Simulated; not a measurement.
# How long does CCSD(T) take for Li3Cl2?

Li3Cl2 has 5 atoms, and is taken here as neutral and with spin multiplicity 2. A run at the CCSD(T)/def2-TZVPP level (141 basis functions) needed 37 s, on 4 threads of an Arm Neoverse V1, building on an earlier run. Every run below took under a minute.

Neighbour distances: Li–Cl 2.20 to 2.39 Å, Li–Li 2.54 to 2.93 Å. Single points, computed with an electronic-structure code. Settings: unrestricted; no search from other starts; started from an earlier run. Each run used 4 threads of an Arm Neoverse V1.

| Method | Basis | Energy (hartree) | Correlation energy (hartree) | Dipole (D) | Wall time | Notes |
| --- | --- | --- | --- | --- | --- | --- |
| PBE-D4 | def2-TZVP (116 functions) | −942.74236 | – | 3.08 | 1.7 s | also forces |
| r²SCAN-D4 | def2-TZVP (116 functions) | −943.11380 | – | – | 3.9 s |  |
| BHLYP-D4 | def2-TZVP (116 functions) | −943.19029 | – | – | 2.0 s |  |
| HSE06-D4 | def2-TZVP (116 functions) | −942.81098 | – | – | 1.8 s |  |
| PBE0-D4 | def2-TZVP (116 functions) | −942.82910 | – | – | 1.4 s |  |
| CCSD(T) | def2-TZVPP (141 functions) | −942.16062 | −0.57392 | – | 37 s | 10 frozen orbitals |

No ratio to PBE-D4/def2-TZVP is drawn for the higher levels, since the runs differ in settings.

The CCSD(T)/def2-TZVPP run was launched with `dft run in.yaml --threads 4 --pin off --events-out ev --progress --plain --max-ram 3916MiB`.

Each time is the wall time of a single run on a shared host, where other jobs can slow it. The program was a development build of December 2026, and later builds may differ in speed. Results belong to these settings; their convergence is not shown here.
